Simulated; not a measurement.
# What HF and r²SCAN cost for SnGeNH5O

SnGeNH5O (SMILES [NH2][SnH]=[GeH][OH]) has 9 atoms, and is taken here as neutral and with spin multiplicity 1. A run at the r²SCAN-D4/def2-SVP level (111 basis functions) finished in 1.6 s, on 2 threads of an Intel Xeon Platinum 8375C (Ice Lake). Every run below took under ten seconds.

Neighbour distances include: Sn–Ge 2.99 Å, Sn–N 2.02 Å, Ge–O 1.76 Å, Sn–H 1.86 Å. Single points, run with an electronic-structure code. Hardware for each run: 2 threads of an Intel Xeon Platinum 8375C (Ice Lake).

| Method | Basis | Energy (hartree) | HOMO–LUMO gap (eV) | Wall time | Notes |
| --- | --- | --- | --- | --- | --- |
| r²SCAN-D4 | def2-SVP (111 functions) | −2423.91205 | 2.65 | 1.6 s | no search from other starts; core potential |
| HF | STO-3G (60 functions) | −8145.45469 | – | 0.77 s |  |

No ratio is drawn from the two times, since the runs differ in settings.

The r²SCAN-D4/def2-SVP run was launched with `dft run input.yaml --threads 2 --pin off --max-ram 4350MiB --events-out events.jsonl --progress --plain --runs-dir runs`.

Times are wall-clock times, each measured once on a shared host, where other jobs can slow it. The program was a development build of December 2026, and later builds may differ in speed. Unless noted, its times include a search for a lower state from other starts. Results belong to these settings; their convergence is not shown here.
